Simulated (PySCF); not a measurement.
# Timings for C4H7O: PBE0 and ωB97X

C4H7O (SMILES [CH2-]C=COC) has 12 atoms, and is taken here with a charge of −1 and with spin multiplicity 1. A run at the ωB97X-D3(BJ)/ma-def2-TZVP level (217 basis functions) took 12 s in PySCF, on 1 thread of an Intel Xeon Platinum 8559C (Emerald Rapids). Every run below took under a minute.

Neighbour distances: C–O 1.39 to 1.41 Å, C–C 1.39 to 1.40 Å, C–H 1.09 to 1.11 Å. Single points, run with PySCF 2.14.0 (with in-house routines). Settings: density fitting. Each run used 1 thread of an Intel Xeon Platinum 8559C (Emerald Rapids).

| Method | Basis | Energy (hartree) | HOMO–LUMO gap (eV) | Wall time | Notes |
| --- | --- | --- | --- | --- | --- |
| PBE0-D3(BJ) | def2-SV(P) (84 functions) | −231.31628 | 4.21 | 2.0 s |  |
| ωB97X-D3(BJ) | ma-def2-TZVP (217 functions) | −232.06071 | 6.93 | 12 s | continuum solvent, water |

No cost ratio is given, since the runs differ in settings. The highest filled level lies above zero in at least one run, where the extra charge is then held only by the finite basis.

Times are wall-clock times, each measured once on a shared host, where other jobs can slow it. Results belong to these settings; their convergence is not shown here.
